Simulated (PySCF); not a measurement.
# How long does B3LYP take for C6H5F3O?

C6H5F3O (SMILES FCc1cc(C(F)F)co1) has 15 atoms, and is taken here as neutral and with spin multiplicity 1. A run at the B3LYP/def2-SVP level (165 basis functions) took 10 s in PySCF, on 1 thread of an Arm Neoverse V1. Every run below took under a minute.

Neighbour distances: C–F 1.36 to 1.37 Å, C–O 1.34 to 1.35 Å, C–C 1.36 to 1.49 Å, C–H 1.07 to 1.10 Å. NMR calculation, run with PySCF 2.14.0 (with in-house routines). Settings: pcSseg-1 (195 functions); density fitting; continuum solvent, methanol. ωB97X-D took 35 s on 1 thread of an Arm Neoverse V1. Result: mean C shielding 60.8 ppm, mean H shielding 24.88 ppm, HOMO–LUMO gap 10.22 eV.

The geometry is the same as above. Single point, computed with PySCF 2.14.0 (with in-house routines). Settings: def2-SVP (165 functions); density fitting; continuum solvent, methanol. B3LYP took 10 s on 1 thread of an Arm Neoverse V1. Result: energy −605.91137 hartree, HOMO–LUMO gap 6.23 eV, dipole 2.00 D.

Times are wall-clock times, each measured once on a host shared with other jobs, which makes it rough. The results hold for the settings shown, and need not be converged.
